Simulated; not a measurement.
# Timings for C6H6BrN: r²SCAN, CCSD(T) and more

C6H6BrN (SMILES Cc1ccncc1Br) has 14 atoms, and is taken here as neutral and with spin multiplicity 1. A run at the CCSD(T)/def2-SVP level (160 basis functions) needed 80 s, on 4 threads of an Arm Neoverse V1.

Neighbour distances: C–Br 1.91 Å, C–N 1.33 Å, C–C 1.40 to 1.50 Å, C–H 1.09 to 1.10 Å. Single points, run with an electronic-structure code. Hardware for each run: 4 threads of an Arm Neoverse V1.
- MP2 (def2-TZVPP, 349 functions; 16 frozen orbitals): 17 s; energy −2859.09608 hartree, correlation energy −1.43243 hartree
- CCSD(T) (def2-SVP, 160 functions; 16 frozen orbitals): 80 s; energy −2858.30395 hartree, correlation energy −1.26963 hartree

No cost ratio is given, since the runs differ in settings.

Another geometry was used too. Neighbour distances: C–Br 1.91 Å, C–N 1.32 Å, C–C 1.39 to 1.49 Å, C–H 1.08 to 1.09 Å. Single point, computed with an electronic-structure code. Settings: def2-SVP (160 functions); no search from other starts. r²SCAN-D4 took 3.6 s on 4 threads of an Arm Neoverse V1. Result: energy −2860.46323 hartree.

The CCSD(T)/def2-SVP run was launched with `dft run input.yaml --threads 4 --pin off --max-ram 7830MiB --events-out events.jsonl --progress --plain --runs-dir runs`.

Each time is the wall time of a single run on a host shared with other jobs, which makes it rough. The times of the program are those of a development build of December 2026. Unless noted, its times include a search for a lower state from other starts. Results belong to these settings; their convergence is not shown here.
